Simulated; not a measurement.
# The cost of calculations on MgF2

The system is a periodic cell of composition MgF2. A run at the HSE06 level (72 atoms, 1×1×1 k mesh) took 16 s, on one NVIDIA GB300 GPU and 8 threads of an Arm Neoverse V2.

Cell: 72 atoms, space group P1, edges of 9.518, 9.518 and 9.426 Å, angles of 90°, 11.86 Å³ per atom. Single points with forces, populations and analysis of states, computed with an electronic-structure code. Settings: a 1×1×1 k mesh; no spin polarisation. Hardware for each run: one NVIDIA GB300 GPU and 8 threads of an Arm Neoverse V2.
- PBEsol (plane waves to 420 eV with PAW; also stress): 2.6 s; gap 4.43 eV, largest force 8.299 eV/Å
- r²SCAN (plane waves to 500 eV with PAW): 4.3 s; gap 5.33 eV, largest force 8.453 eV/Å
- HSE06 (plane waves to 420 eV with PAW): 16 s; gap 6.67 eV, largest force 8.335 eV/Å

No ratio to PBEsol is drawn for r²SCAN or HSE06, since the runs differ in settings. From PBEsol to HSE06 the gap goes from 4.43 to 6.67 eV. The forces show that the atoms are well away from equilibrium.

Times are wall-clock times, each measured once on a host shared with other jobs, which makes it rough. Other jobs may have used the GPU too. The program was a development build of December 2026, and later builds may differ in speed. Gaps are read on the k mesh, which can miss the band edges. Results belong to these settings; their convergence is not shown here.
